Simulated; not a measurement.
# The cost of calculations on Bi7

Bi7 has 7 atoms, and is taken here with a charge of −1 and with spin multiplicity 1. A run at the RPA@PBE/def2-SVPD level (224 basis functions) took 18 s, on 4 threads of an Intel Xeon Platinum 8259CL (Cascade Lake), building on an earlier run.

Neighbour distances: Bi–Bi 2.91 to 3.04 Å. Single points, run with an electronic-structure code. Settings: no search from other starts; core potential; started from an earlier run. Each one ran with 4 threads of an Intel Xeon Platinum 8259CL (Cascade Lake).

| Method | Basis | Energy (hartree) | Correlation energy (hartree) | HOMO–LUMO gap (eV) | Wall time | Notes |
| --- | --- | --- | --- | --- | --- | --- |
| LDA | def2-SVP (182 functions) | −1500.95585 | – | 1.01 | 2.1 s |  |
| PBE-D4 | def2-SVP (182 functions) | −1503.05894 | – | 1.05 | 4.1 s | also forces |
| r²SCAN-D4 | def2-SVP (182 functions) | −1503.53301 | – | 1.26 | 8.5 s |  |
| BHLYP-D4 | def2-SVP (182 functions) | −1502.03415 | – | 3.38 | 8.5 s |  |
| PBE0-D4 | def2-SVP (182 functions) | −1502.86832 | – | 2.23 | 10 s |  |
| PBE-QIDH | def2-SVP (182 functions) | −1500.47898 | – | – | 13 s | 28 frozen orbitals |
| MP2 | def2-SVPD (224 functions) | −1496.08799 | −0.89027 | – | 13 s | 28 frozen orbitals |
| RPA@PBE | def2-SVPD (224 functions) | −1496.37084 | −1.26627 | – | 18 s | 28 frozen orbitals |

No ratio to PBE-D4/def2-SVP is drawn for the higher levels, since the runs differ in settings.

The RPA@PBE/def2-SVPD run was launched with `dft run in.yaml --threads 4 --pin off --events-out ev --progress --plain --max-ram 4787MiB`.

Times are wall-clock times, each measured once on a host shared with other jobs, which makes it rough. The program was a development build of December 2026, and later builds may differ in speed. The results hold for the settings shown, and need not be converged.
